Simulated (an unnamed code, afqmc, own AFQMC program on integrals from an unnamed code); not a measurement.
Timings for SBr: PBE, CCSDT(Q) and more

SBr has 2 atoms, and is taken here with a charge of +1 and with spin multiplicity 3, which need not be its ground state. A run at the CCSDT(Q)/cc-pVDZ level (45 basis functions) needed 26 s in the unnamed code, on 1 thread of an AMD EPYC.

Neighbour distances: S–Br 2.02 Å. Single points, run with the unnamed code. Each run used 1 thread of an AMD EPYC.

Method           Basis                     Energy (hartree)  Correlation energy (hartree)  Wall time  Notes
PBE              cc-pVDZ (45 functions)    −2971.39035       –                             3.2 s      unrestricted
r²SCAN           cc-pVDZ (45 functions)    −2971.89648       –                             6.5 s      unrestricted
HF               cc-pVDZ (45 functions)    −2969.56795       –                             2.4 s      unrestricted
B3LYP            cc-pVDZ (45 functions)    −2971.98261       –                             4.3 s      unrestricted
PBE0             cc-pVDZ (45 functions)    −2971.50149       –                             3.9 s      unrestricted
ωB97M-V          cc-pVDZ (45 functions)    −2971.76966       –                             14 s       unrestricted
B2PLYP           cc-pVDZ (45 functions)    −2971.37163       –                             6.5 s      19 frozen orbitals; unrestricted
MP2              def2-SVPD (68 functions)  −2995.03331       −0.22386                      16 s       19 frozen orbitals; unrestricted; scalar-relativistic
RPA@PBE          cc-pVDZ (45 functions)    −2969.91399       −0.37395                      3.5 s      19 frozen orbitals; unrestricted
SC-NEVPT2(4,10)  def2-SVP (50 functions)   −2969.35701       –                             22 s       frozen core; restricted open-shell; no search from other starts; also forces
CCSD(T)          cc-pVDZ (45 functions)    −2969.81479       −0.24684                      8.0 s      19 frozen orbitals; unrestricted
CCSDT(Q)         cc-pVDZ (45 functions)    −2969.81661       −0.24865                      26 s       19 frozen orbitals; unrestricted

No ratio to PBE/cc-pVDZ is drawn for the higher levels, because of different settings or searches for a lower state. CCSDT(Q)/cc-pVDZ lies 1.82 millihartree below CCSD(T)/cc-pVDZ.

Another geometry was used too. Neighbour distances: S–Br 2.03 Å. Single point, run with afqmc (an in-house AFQMC program). Settings: cc-pVDZ (45 functions); unrestricted; 12 correlated electrons; integrals made beforehand. AFQMC/HF (phaseless, with the HF trial state; statistical error 2.37 millihartree) result: energy −2969.81636 hartree.

The geometry is the same as just above. Single points, computed with the unnamed code. Settings: unrestricted.

Method   Basis                      Energy (hartree)  Correlation energy (hartree)  Wall time  Hardware                                           Notes
PBE      cc-pVDZ (45 functions)     −2971.39064       –                             1.3 s      1 thread, Arm Neoverse V1
CCSD(T)  def2-TZVPP (90 functions)  −2969.95105       −0.33378                      12 s       1 × NVIDIA H100 + 1 thread, AMD EPYC 7R13 (Zen 3)  19 frozen orbitals

The CCSDT(Q)/cc-pVDZ run was launched with:
    dft run in.yaml --threads 1 --pin off --events-out ev --progress --plain --max-ram 2393MiB

Each time is the wall time of a single run on a host shared with other jobs, which makes it rough. Other jobs may have used the GPU too. The unnamed code was a development build of December 2026, and later builds may differ in speed. Unless noted, its times include a search for a lower state from other starts. Results belong to these settings; their convergence is not shown here.
